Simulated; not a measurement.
# What PBE and PBE0 cost for NiHg5Te4Cl4

NiHg5Te4Cl4 has 14 atoms, and is taken here with a charge of −1 and with spin multiplicity 4, which need not be its ground state. A run at the PBE0-D4/def2-TZVP level (608 basis functions) finished in 15 s, on one NVIDIA H100 GPU and 2 threads of an AMD EPYC 7R13 (Zen 3). Every run below took under a minute.

Neighbour distances: Hg–Te 2.72 to 3.06 Å, Hg–Cl 2.39 to 2.92 Å, Ni–Te 2.54 to 2.57 Å, Ni–Cl 2.19 Å. Single points, computed with an electronic-structure code. Settings: def2-TZVP (608 functions); unrestricted; no search from other starts; density fitting; core potential. Each run used one NVIDIA H100 GPU and 2 threads of an AMD EPYC 7R13 (Zen 3).
- PBE-D4 (started from an earlier run): 6.0 s; energy −5188.56245 hartree
- r²SCAN-D4 (started from an earlier run): 12 s; energy −5189.99094 hartree
- PBE0-D4: 15 s; energy −5188.55398 hartree

No ratio to PBE-D4 is drawn for r²SCAN-D4 or PBE0-D4, because of different settings or a start from an earlier run.

The PBE0-D4 run was launched with `dft run in.yaml --threads 2 --pin off --events-out ev --progress --plain --max-ram 31744MiB --backend cuda --devices 0, --max-vram 18GiB`.

Times are wall-clock times, each measured once on a host shared with other jobs, which makes it rough. Other jobs may have used the GPU too. The program was a development build of December 2026, and later builds may differ in speed. Results belong to these settings; their convergence is not shown here.
